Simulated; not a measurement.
# ScAl31O48: results and run times by method

The system is a supercell of composition ScAl31O48. A run at the HSE06 level (80 atoms, 1×1×1 k mesh) finished in 6.7 s, on one NVIDIA H100 GPU and 4 threads of an AMD EPYC 7R13 (Zen 3), building on an earlier run. Every run below took under ten seconds.

Cell: 80 atoms, edges of 10.361 Å, angles of 55.3°, 8.76 Å³ per atom. Single points with forces, run with an electronic-structure code. Settings: no spin polarisation. Hardware for each run: one NVIDIA H100 GPU and 4 threads of an AMD EPYC 7R13 (Zen 3).
- PBE (plane waves to 420 eV with PAW (an earlier set); 2×2×2 shifted mesh; started from an earlier run; also populations and analysis of states): 4.2 s; gap 5.81 eV, largest force 0.045 eV/Å
- r²SCAN (plane waves to 500 eV with PAW (an earlier set); 1×1×1 mesh): 2.1 s; gap 6.35 eV, largest force 0.133 eV/Å
- HSE06 (plane waves to 420 eV with PAW (an earlier set); 1×1×1 mesh; started from an earlier run; also populations and analysis of states): 6.7 s; gap 7.72 eV, largest force 0.166 eV/Å

No ratio to PBE is drawn for r²SCAN or HSE06, since the runs differ in settings.

Times are wall-clock times, each measured once on a shared host, where other jobs can slow it. Other jobs may have used the GPU too. The program was a development build of December 2026, and later builds may differ in speed. Gaps lie between the cell's highest filled and lowest empty level on the k mesh. The 1×1×1 mesh is coarse, and a denser one would cost more. The results hold for the settings shown, and need not be converged.
